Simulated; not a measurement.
# Timings for C5H5NS: HF and r²SCAN

C5H5NS (SMILES C=Cc1ccns1) has 12 atoms, and is taken here as neutral and with spin multiplicity 1. A run at the r²SCAN-D4/def2-SVP level (127 basis functions) took 2.1 s, on 2 threads of an Intel Xeon at 2.7 GHz. Every run below took under ten seconds.

Neighbour distances include: N–S 1.63 Å, C–S 1.73 Å, C–N 1.31 Å, C–C 1.33 to 1.44 Å. Single points, run with an electronic-structure code. Each one ran with 2 threads of an Intel Xeon at 2.7 GHz.
- r²SCAN-D4 (def2-SVP, 127 functions; no search from other starts): 2.1 s; energy −645.96705 hartree
- HF (STO-3G, 44 functions): 0.32 s; energy −636.77806 hartree

No cost ratio is given, since the runs differ in settings.

The r²SCAN-D4/def2-SVP run was launched with `dft run input.yaml --threads 2 --pin off --max-ram 4350MiB --events-out events.jsonl --progress --plain --runs-dir runs`.

Times are wall-clock times, each measured once on a shared host, where other jobs can slow it. The program was a development build of December 2026, and later builds may differ in speed. Unless noted, its times include a search for a lower state from other starts. The results hold for the settings shown, and need not be converged.
